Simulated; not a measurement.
# CH3F2OV: results and run times by method

CH3F2OV (SMILES [CH3][V](=[O])([F])[F]) has 8 atoms, and is taken here as neutral and with spin multiplicity 1. A run at the CCSD(T)/def2-TZVPP level (230 basis functions) took 57 s, on 4 threads of an AMD EPYC 9R05. Every run below took under a minute.

Neighbour distances: V–F 1.72 Å, V–O 1.55 Å, V–C 1.99 Å, C–H 1.09 Å. Single points, computed with an electronic-structure code. Each run used 4 threads of an AMD EPYC 9R05.

| Method | Basis | Energy (hartree) | Correlation energy (hartree) | HOMO–LUMO gap (eV) | Dipole (D) | Wall time | Notes |
| --- | --- | --- | --- | --- | --- | --- | --- |
| LDA | def2-TZVPP (230 functions) | −1254.85579 | – | 3.27 | – | 0.50 s |  |
| BLYP-D4 | def2-TZVPP (230 functions) | −1259.17076 | – | 3.37 | – | 0.75 s |  |
| B97M-V | def2-TZVPP (230 functions) | −1258.80672 | – | 3.96 | – | 2.7 s |  |
| r²SCAN-D4 | def2-TZVPP (230 functions) | −1258.98310 | – | 3.80 | 2.02 | 1.4 s | also forces |
| HSE06-D4 | def2-TZVPP (230 functions) | −1258.56321 | – | 5.23 | – | 1.2 s |  |
| LC-ωPBE | def2-TZVPP (230 functions) | −1258.74271 | – | 11.21 | – | 1.0 s |  |
| PBE0-D4 | def2-TZVPP (230 functions) | −1258.58483 | – | 6.02 | – | 1.1 s |  |
| B2PLYP | def2-TZVPP (230 functions) | −1258.79061 | – | – | – | 2.7 s | 9 frozen orbitals |
| MP2 | def2-QZVPP (411 functions) | −1258.09333 | −1.67240 | – | – | 7.0 s | 9 frozen orbitals |
| RPA@PBE | def2-TZVPP (230 functions) | −1258.52618 | −2.26215 | – | – | 3.3 s | 9 frozen orbitals |
| CCSD(T) | def2-TZVPP (230 functions) | −1257.96573 | −1.57672 | – | – | 57 s | 9 frozen orbitals |

On like hardware and at like settings, B2PLYP/def2-TZVPP took about as long as B97M-V/def2-TZVPP, RPA@PBE/def2-TZVPP about 1.2 times as long and CCSD(T)/def2-TZVPP about 21 times as long. No ratio to B97M-V/def2-TZVPP is drawn for MP2/def2-QZVPP, since the runs differ in settings.

The CCSD(T)/def2-TZVPP run was launched with `dft run in.yaml --threads 4 --pin off --events-out ev --progress --plain --max-ram 10444MiB`.

Each time is the wall time of a single run on a shared host, where other jobs can slow it. The program was a development build of December 2026, and later builds may differ in speed. Unless noted, its times include a search for a lower state from other starts. Results belong to these settings; their convergence is not shown here.
